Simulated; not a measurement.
What PBE and CCSD(T) cost for CH5AlS

CH5AlS has 8 atoms, and is taken here as neutral and with spin multiplicity 1. A run at the CCSD(T)/def2-TZVPP level (185 basis functions) finished in 36 s, on 2 threads of an Arm Neoverse V2.

Neighbour distances: Al–S 2.00 Å, Al–H 1.57 Å, C–H 1.09 Å. No bond of normal length joins AlHS and CH4, which come within 2.68 Å. Single points, run with an electronic-structure code. Hardware for each run: 2 threads of an Arm Neoverse V2.

Method     Basis                       Energy (hartree)  Correlation energy (hartree)  HOMO–LUMO gap (eV)  Wall time  Notes
LDA        def2-TZVPP (185 functions)  −678.94671        –                             –                   1.2 s
PBE-D4     def2-TZVPP (185 functions)  −681.41717        –                             –                   2.0 s
B97M-V     def2-TZVPP (185 functions)  −681.63103        –                             –                   9.0 s
r²SCAN-D4  def2-TZVPP (185 functions)  −681.70324        –                             –                   4.5 s
HF         STO-3G (28 functions)       −672.44885        –                             –                   0.15 s
B3LYP-D4   def2-TZVPP (185 functions)  −681.84171        –                             –                   2.6 s
PBE0-D4    def2-TZVPP (185 functions)  −681.47931        –                             5.55                2.8 s
ωB97M-V    def2-TZVPP (185 functions)  −681.71038        –                             –                   9.0 s
PBE-QIDH   def2-TZVPP (185 functions)  −681.29515        –                             –                   5.5 s      11 frozen orbitals
MP2        def2-QZVPP (347 functions)  −680.77307        −0.47555                      –                   18 s       11 frozen orbitals
RPA@PBE    def2-TZVPP (185 functions)  −681.03005        −0.79006                      –                   5.5 s      11 frozen orbitals
CCSD(T)    def2-TZVPP (185 functions)  −680.78235        −0.50488                      –                   36 s       11 frozen orbitals

On like hardware and at like settings, PBE-QIDH/def2-TZVPP took about 2.7 times as long as PBE-D4/def2-TZVPP, RPA@PBE/def2-TZVPP about 2.7 times and CCSD(T)/def2-TZVPP about 18 times. No ratio to PBE-D4/def2-TZVPP is drawn for MP2/def2-QZVPP, since the runs differ in settings.

The CCSD(T)/def2-TZVPP run was launched with:
    dft run in.yaml --threads 2 --pin off --events-out ev --progress --plain --max-ram 4352MiB

Each time is the wall time of a single run on a host shared with other jobs, which makes it rough. The times of the program are those of a development build of December 2026. Unless noted, its times include a search for a lower state from other starts. Results belong to these settings; their convergence is not shown here.
